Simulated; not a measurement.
# Timings for C2H8B2Cl2: r²SCAN and PBE0

C2H8B2Cl2 (SMILES C[BH-]1[Cl+][BH-](C)[Cl+]1) has 14 atoms, and is taken here as neutral and with spin multiplicity 3, which need not be its ground state. A run at the PBE0/def2-SVPD level (198 basis functions) needed 25 s, on 2 threads of an Arm Neoverse V1.

Neighbour distances: B–Cl 1.99 Å, B–C 1.57 Å, C–H 1.10 Å, B–H 1.20 Å. Single point, computed with an electronic-structure code. Settings: def2-SVPD (198 functions); unrestricted. PBE0 took 25 s on 2 threads of an Arm Neoverse V1. Result: energy −1050.12518 hartree.

Another geometry was used too. Neighbour distances: B–Cl 1.91 Å, B–C 1.60 Å, C–H 1.09 Å, B–H 1.18 Å. Single point, computed with an electronic-structure code. Settings: def2-SVP (132 functions); unrestricted; no search from other starts. r²SCAN-D4 took 11 s on 2 threads of an Arm Neoverse V1. Result: energy −1050.43163 hartree.

The PBE0/def2-SVPD run was launched with `dft run input.yaml --threads 2 --pin off --max-ram 6090MiB --events-out events.jsonl --progress --plain --runs-dir runs`.

Each time is the wall time of a single run on a shared host, where other jobs can slow it. The times of the program are those of a development build of December 2026. Unless noted, its times include a search for a lower state from other starts. Results belong to these settings; their convergence is not shown here.
